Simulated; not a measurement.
# Timings for NaGaSi3H6: HF and r²SCAN

NaGaSi3H6 has 11 atoms, and is taken here as neutral and with spin multiplicity 1. A run at the r²SCAN-D4/def2-SVP level (131 basis functions) needed 14 s, on 2 threads of an AMD EPYC (Zen 3).

Neighbour distances include: Ga–Si 2.67 to 2.80 Å, Na–Ga 2.84 Å, Si–Si 2.27 to 2.44 Å, Si–H 1.47 to 1.52 Å. Single points, run with an electronic-structure code. Hardware for each run: 2 threads of an AMD EPYC (Zen 3).

| Method | Basis | Energy (hartree) | Wall time | Notes |
| --- | --- | --- | --- | --- |
| r²SCAN-D4 | def2-SVP (131 functions) | −2958.28570 | 14 s | no search from other starts |
| HF | STO-3G (60 functions) | −2920.49853 | 14 s |  |

No cost ratio is given, since the runs differ in settings.

The r²SCAN-D4/def2-SVP run was launched with `dft run input.yaml --threads 2 --pin off --max-ram 4350MiB --events-out events.jsonl --progress --plain --runs-dir runs`.

Each time is the wall time of a single run on a shared host, where other jobs can slow it. The times of the program are those of a development build of December 2026. Unless noted, its times include a search for a lower state from other starts. Results belong to these settings; their convergence is not shown here.
